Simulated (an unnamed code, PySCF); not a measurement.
# C3H4BrN3: results and run times by method

C3H4BrN3 (SMILES Cn1cnnc1Br) has 11 atoms, and is taken here as neutral and with spin multiplicity 1. A run at the CCSD(T)/def2-SVP level (136 basis functions) finished in 27 s in the unnamed code, on 4 threads of an Arm Neoverse V2.

Neighbour distances: C–Br 1.87 Å, N–N 1.37 Å, C–N 1.31 to 1.45 Å, C–H 1.09 to 1.10 Å. Single points, computed with the unnamed code. Each run used 4 threads of an Arm Neoverse V2.

| Method | Basis | Energy (hartree) | Correlation energy (hartree) | Wall time | Notes |
| --- | --- | --- | --- | --- | --- |
| MP2 | def2-TZVPP (290 functions) | −2853.11700 | −1.36265 | 6.9 s | 15 frozen orbitals |
| CCSD(T) | def2-SVP (136 functions) | −2852.30631 | −1.18752 | 27 s | 15 frozen orbitals |

No ratio is drawn from the two times, since the runs differ in settings.

Another geometry was used too. Neighbour distances: C–Br 1.96 Å, N–N 1.30 Å, C–N 1.31 to 1.54 Å, C–H 0.99 to 1.27 Å. TDDFT calculation with polarisability, run with PySCF 2.14.0 (with in-house routines). Settings: def2-SVPD (193 functions); density fitting; CAM-B3LYP (5 singlets and 2 triplets). Result: lowest singlet excitation 4.96 eV, HOMO–LUMO gap 8.47 eV.

Another geometry was used too. Neighbour distances: C–Br 1.86 Å, N–N 1.34 Å, C–N 1.30 to 1.43 Å, C–H 1.07 to 1.09 Å. Single point, computed with the unnamed code. Settings: def2-SVP (136 functions); no search from other starts. r²SCAN-D4 took 1.7 s on 4 threads of an Arm Neoverse V2. Result: energy −2854.42182 hartree.

The CCSD(T)/def2-SVP run was launched with `dft run input.yaml --threads 4 --pin off --max-ram 7830MiB --events-out events.jsonl --progress --plain --runs-dir runs`.

Each time is the wall time of a single run on a shared host, where other jobs can slow it. The times of the unnamed code are those of a development build of December 2026. Unless noted, its times include a search for a lower state from other starts. Results belong to these settings; their convergence is not shown here.
